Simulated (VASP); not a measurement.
# How long does r²SCAN take for RhPt3?

The system is a crystal of composition RhPt3. A run at the r²SCAN level (4 atoms, 15×15×15 k mesh) took 5.3 min in VASP, with 1 MPI rank on an Intel Xeon. Every run below took under ten minutes.

Cell: 4 atoms, space group Pm-3m, edges of 3.910 Å, angles of 90°, 14.94 Å³ per atom. Single points, computed with VASP 6.6.1. Settings: no spin polarisation.

| Method | Basis | k mesh | Gap (eV) | Pressure (GPa) | Wall time | Hardware | Notes |
| --- | --- | --- | --- | --- | --- | --- | --- |
| RPBE | PAW (Pt, Rh_pv), 520 eV | 5×5×5 shifted | none | 9.1 | 10 s | 1 MPI rank, Intel Xeon 6975P-C (Granite Rapids) |  |
| r²SCAN | PAW (Pt, Rh_pv), 550 eV | 15×15×15 | none | −0.2 | 5.3 min | 1 MPI rank, Intel Xeon | also fields on a grid |

No ratio is drawn from the two times, since the runs differ in hardware and settings. The time of r²SCAN includes a first step with PBE, which took 81 s.

Each step of the r²SCAN run was launched with `mpirun -np 1 vasp_std > vasp.out`.

Each time is the wall time of a single run on a shared host, where other jobs can slow it. The results hold for the settings shown, and need not be converged.
